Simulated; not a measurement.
# How long does CCSD(T) take for CH2O2Si?

CH2O2Si has 6 atoms, and is taken here with a charge of +1 and with spin multiplicity 2. A run at the CCSD(T)/def2-TZVPP level (163 basis functions) finished in 1.8 min, on 2 threads of an Arm Neoverse V1. Every run below took under five minutes.

Neighbour distances: Si–O 1.72 Å, Si–C 1.82 Å, C–O 1.18 to 1.37 Å, Si–H 1.48 Å. Single points, run with an electronic-structure code. Settings: unrestricted. Each one ran with 2 threads of an Arm Neoverse V1.

| Method | Basis | Energy (hartree) | Correlation energy (hartree) | Wall time | Notes |
| --- | --- | --- | --- | --- | --- |
| PBE-D4 | def2-TZVPP (163 functions) | −478.62257 | – | 3.2 s |  |
| r²SCAN-D4 | def2-TZVPP (163 functions) | −478.84512 | – | 6.5 s |  |
| B3LYP-D4 | def2-TZVPP (163 functions) | −478.98295 | – | 3.5 s |  |
| PBE0-D4 | def2-TZVPP (163 functions) | −478.63328 | – | 3.4 s |  |
| ωB97M-V | def2-TZVPP (163 functions) | −478.88368 | – | 13 s |  |
| B2PLYP | def2-TZVPP (163 functions) | −478.71199 | – | 10 s | 8 frozen orbitals |
| MP2 | def2-QZVPP (301 functions) | −478.17244 | −0.72485 | 52 s | 8 frozen orbitals |
| CCSD(T) | def2-TZVPP (163 functions) | −478.16944 | −0.73941 | 1.8 min | 8 frozen orbitals |

No ratio to PBE-D4/def2-TZVPP is drawn for the higher levels, because of different settings or searches for a lower state. The T1 diagnostic reaches 0.045, so coupled cluster is less dependable here than usual.

The CCSD(T)/def2-TZVPP run was launched with `dft run in.yaml --threads 2 --pin off --events-out ev --progress --plain --max-ram 4352MiB`.

Times are wall-clock times, each measured once on a host shared with other jobs, which makes it rough. The times of the program are those of a development build of December 2026. Unless noted, its times include a search for a lower state from other starts. The results hold for the settings shown, and need not be converged.
